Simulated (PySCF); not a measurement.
# What PBE0 and B3LYP cost for C4H8F2

C4H8F2 (SMILES FCCCCF) has 14 atoms, and is taken here as neutral and with spin multiplicity 1. A run at the B3LYP/def2-TZVP level (234 basis functions) finished in 28 s in PySCF, on 1 thread of an Intel Xeon at 2.5 GHz. Every run below took under a minute.

Neighbour distances: C–F 1.37 Å, C–C 1.51 to 1.52 Å, C–H 1.10 to 1.11 Å. NMR calculation, computed with PySCF 2.14.0 (with in-house routines). Settings: pcSseg-1 (142 functions); density fitting; continuum solvent, chloroform. PBE0 took 26 s on 1 thread of an Intel Xeon at 2.5 GHz. Result: mean C shielding 128.0 ppm, mean H shielding 28.20 ppm, HOMO–LUMO gap 10.76 eV.

The geometry is the same as above. Single point, computed with PySCF 2.14.0 (with in-house routines). Settings: def2-TZVP (234 functions); density fitting; continuum solvent, chloroform. B3LYP took 28 s on 1 thread of an Intel Xeon at 2.5 GHz. Result: energy −357.08074 hartree, HOMO–LUMO gap 9.97 eV, dipole 3.19 D.

Times are wall-clock times, each measured once on a host shared with other jobs, which makes it rough. Results belong to these settings; their convergence is not shown here.
